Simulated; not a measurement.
# La36O53: results and run times by method

The system is a supercell of composition La36O53. A run at the HSE06 level (89 atoms, 1×1×1 k mesh) finished in 56 s, on one NVIDIA H100 GPU and 5 threads of an AMD EPYC 7R13 (Zen 3). Every run below took under a minute.

Cell: 89 atoms, edges of 11.822, 11.822 and 12.376 Å, angles of 90°, 90° and 120°, 16.83 Å³ per atom. Single points with forces, run with an electronic-structure code. Settings: no spin polarisation. Hardware for each run: one NVIDIA H100 GPU and 5 threads of an AMD EPYC 7R13 (Zen 3).

| Method | Basis | k mesh | Gap (eV) | Largest force (eV/Å) | Wall time |
| --- | --- | --- | --- | --- | --- |
| PBE | PAW (an earlier set), 420 eV | 1×1×1 shifted | 0.73 | 0.136 | 20 s |
| r²SCAN | PAW (an earlier set), 500 eV | 1×1×1 | 0.93 | 0.032 | 18 s |
| HSE06 | PAW (an earlier set), 420 eV | 1×1×1 | 1.50 | 0.163 | 56 s |

No ratio to PBE is drawn for r²SCAN or HSE06, since the runs differ in settings. A busy host probably lengthened the runs of PBE and r²SCAN.

Each time is the wall time of a single run on a host shared with other jobs, which makes it rough. Other jobs may have used the GPU too. The times of the program are those of a development build of December 2026. Gaps lie between the cell's highest filled and lowest empty level on the k mesh. Results belong to these settings; their convergence is not shown here.
